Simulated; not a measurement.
# Timings for Cu4Br3: PBE, PBE-QIDH and more

Cu4Br3 has 7 atoms, and is taken here with a charge of +1 and with spin multiplicity 3, which need not be its ground state. A run at the PBE-QIDH/def2-SVP level (220 basis functions) needed 93 s, on 4 threads of an Arm Neoverse V1, building on an earlier run. Every run below took under five minutes.

Neighbour distances: Cu–Br 2.30 to 2.43 Å, Cu–Cu 2.33 to 2.54 Å. Single points, run with an electronic-structure code. Settings: def2-SVP (220 functions); unrestricted; no search from other starts. Hardware for each run: 4 threads of an Arm Neoverse V1.
- PBE-D4 (started from an earlier run): 41 s; energy −14280.54448 hartree
- PBE0-D4: 73 s; energy −14280.79502 hartree
- PBE-QIDH (63 frozen orbitals; started from an earlier run): 93 s; energy −14278.49090 hartree

No ratio to PBE-D4 is drawn for PBE0-D4 or PBE-QIDH, because of different settings or a start from an earlier run.

The PBE-QIDH run was launched with `dft run in.yaml --threads 4 --pin off --events-out ev --progress --plain --max-ram 6963MiB`.

Times are wall-clock times, each measured once on a shared host, where other jobs can slow it. The program was a development build of December 2026, and later builds may differ in speed. The results hold for the settings shown, and need not be converged.
